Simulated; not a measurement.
# CH3NNaSe at 2 levels of theory: results, times and hardware

CH3NNaSe has 7 atoms, and is taken here with a charge of −1 and with spin multiplicity 1. A run at the r²SCAN-D4/def2-SVPD level (123 basis functions) took 2.5 s, on 2 threads of an Arm Neoverse V1. Every run below took under ten seconds.

Neighbour distances include: C–Se 1.85 Å, Na–N 2.32 Å, Na–C 2.61 Å, C–N 1.26 Å. Single points, run with an electronic-structure code. Each one ran with 2 threads of an Arm Neoverse V1.
- r²SCAN-D4 (def2-SVPD, 123 functions; no search from other starts): 2.5 s; energy −2658.02863 hartree
- HF (STO-3G, 40 functions): 0.18 s; energy −2626.07567 hartree

No cost ratio is given, since the runs differ in settings.

The r²SCAN-D4/def2-SVPD run was launched with `dft run input.yaml --threads 2 --pin off --max-ram 4350MiB --events-out events.jsonl --progress --plain --runs-dir runs`.

Each time is the wall time of a single run on a host shared with other jobs, which makes it rough. The program was a development build of December 2026, and later builds may differ in speed. Unless noted, its times include a search for a lower state from other starts. Results belong to these settings; their convergence is not shown here.
